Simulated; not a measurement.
# What r²SCAN and PBE0 cost for C2H2LiN

C2H2LiN has 6 atoms, and is taken here as neutral and with spin multiplicity 1. A geometry optimisation at the PBE0-D4/def2-TZVP level (119 basis functions) needed 31 s, on 2 threads of an Arm Neoverse V2. Every run below took under a minute.

Neighbour distances include: C–N 1.33 Å, C–C 1.21 Å, Li–N 1.73 Å, Li–C 2.23 Å. Single points, run with an electronic-structure code. Each one ran with 2 threads of an Intel Xeon at 2.5 GHz (Skylake/Cascade Lake).
- r²SCAN-D4 (def2-SVP, 61 functions; no search from other starts): 1.6 s; energy −139.44158 hartree
- HF (STO-3G, 22 functions): 0.39 s; energy −136.93938 hartree

No ratio is drawn from the two times, since the runs differ in settings.

Neighbour distances at the start include: C–N 1.33 Å, C–C 1.21 Å, Li–N 1.73 Å, Li–C 2.23 Å. Geometry optimisation, run with an electronic-structure code. Settings: def2-TZVP (119 functions). PBE0-D4 took 31 s on 2 threads of an Arm Neoverse V2. Result: energy −139.51555 hartree, dipole 3.98 D.

The PBE0-D4/def2-TZVP run was launched with `dft run in.yaml --threads 2 --pin off --events-out ev --progress --plain --max-ram 4352MiB`.

Each time is the wall time of a single run on a host shared with other jobs, which makes it rough. The times of the program are those of a development build of December 2026. Unless noted, its times include a search for a lower state from other starts. Results belong to these settings; their convergence is not shown here.
